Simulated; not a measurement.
# How long does CCSD(T) take for C2H8InN?

C2H8InN has 12 atoms, and is taken here as neutral and with spin multiplicity 1. A run at the CCSD(T)/def2-TZVPP level (255 basis functions) took 1.7 min, on 8 threads of an Arm Neoverse V2. Every run below took under five minutes.

Neighbour distances include: In–N 1.94 Å, In–C 2.12 to 2.51 Å, In–H 2.08 Å, N–H 1.02 Å. The geometry comes from a search for a transition state. Single points, run with an electronic-structure code. Settings: core potential. Each one ran with 8 threads of an Arm Neoverse V2.

| Method | Basis | Energy (hartree) | Correlation energy (hartree) | HOMO–LUMO gap (eV) | Wall time | Notes |
| --- | --- | --- | --- | --- | --- | --- |
| BLYP-D4 | def2-TZVPP (255 functions) | −325.77132 | – | – | 1.1 s |  |
| PBE-D4 | def2-TZVPP (255 functions) | −325.69595 | – | – | 1.1 s |  |
| B97M-V | def2-TZVPP (255 functions) | −325.85487 | – | – | 4.4 s |  |
| r²SCAN-D4 | def2-TZVPP (255 functions) | −325.85688 | – | – | 2.1 s |  |
| B3LYP-D4 | def2-TZVPP (255 functions) | −325.95162 | – | – | 1.3 s |  |
| PBE0-D4 | def2-TZVPP (255 functions) | −325.70144 | – | 5.28 | 1.4 s |  |
| ωB97M-V | def2-TZVPP (255 functions) | −325.72454 | – | – | 4.2 s |  |
| B2PLYP | def2-TZVPP (255 functions) | −325.52480 | – | – | 3.6 s | 7 frozen orbitals |
| MP2 | def2-QZVPP (493 functions) | −325.10964 | −1.14166 | – | 11 s | 7 frozen orbitals |
| RPA@PBE | def2-TZVPP (255 functions) | −325.33165 | −1.42945 | – | 3.6 s | 7 frozen orbitals |
| CCSD(T) | def2-TZVPP (255 functions) | −324.93020 | −0.97118 | – | 1.7 min | 7 frozen orbitals |

At the same numerical settings on the same kind of machine, B2PLYP/def2-TZVPP took about 3.4 times as long as PBE-D4/def2-TZVPP, RPA@PBE/def2-TZVPP about 3.4 times and CCSD(T)/def2-TZVPP about 97 times. No ratio to PBE-D4/def2-TZVPP is drawn for MP2/def2-QZVPP, since the runs differ in settings.

The CCSD(T)/def2-TZVPP run was launched with `dft run in.yaml --threads 8 --pin off --events-out ev --progress --plain --max-ram 19148MiB`.

Each time is the wall time of a single run on a host shared with other jobs, which makes it rough. The times of the program are those of a development build of December 2026. Unless noted, its times include a search for a lower state from other starts. The results hold for the settings shown, and need not be converged.
